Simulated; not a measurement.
Timings for C2H10B2N2: HF and r²SCAN

C2H10B2N2 (SMILES CBN(C)BN) has 16 atoms, and is taken here as neutral and with spin multiplicity 1. A run at the r²SCAN-D4/def2-SVP level (134 basis functions) took 1.9 s, on 4 threads of an Arm Neoverse V1. Every run below took under ten seconds.

Neighbour distances include: C–N 1.46 Å, B–N 1.39 to 1.44 Å, B–C 1.59 Å, N–H 1.00 to 1.01 Å. Single points, computed with an electronic-structure code. Hardware for each run: 4 threads of an Arm Neoverse V1.

Method     Basis                     Energy (hartree)  Wall time  Notes
r²SCAN-D4  def2-SVP (134 functions)  −241.21825        1.9 s      no search from other starts
HF         STO-3G (40 functions)     −237.00412        0.16 s

No cost ratio is given, since the runs differ in settings.

The r²SCAN-D4/def2-SVP run was launched with:
    dft run input.yaml --threads 4 --pin off --max-ram 7830MiB --events-out events.jsonl --progress --plain --runs-dir runs

Times are wall-clock times, each measured once on a host shared with other jobs, which makes it rough. The times of the program are those of a development build of December 2026. Unless noted, its times include a search for a lower state from other starts. The results hold for the settings shown, and need not be converged.
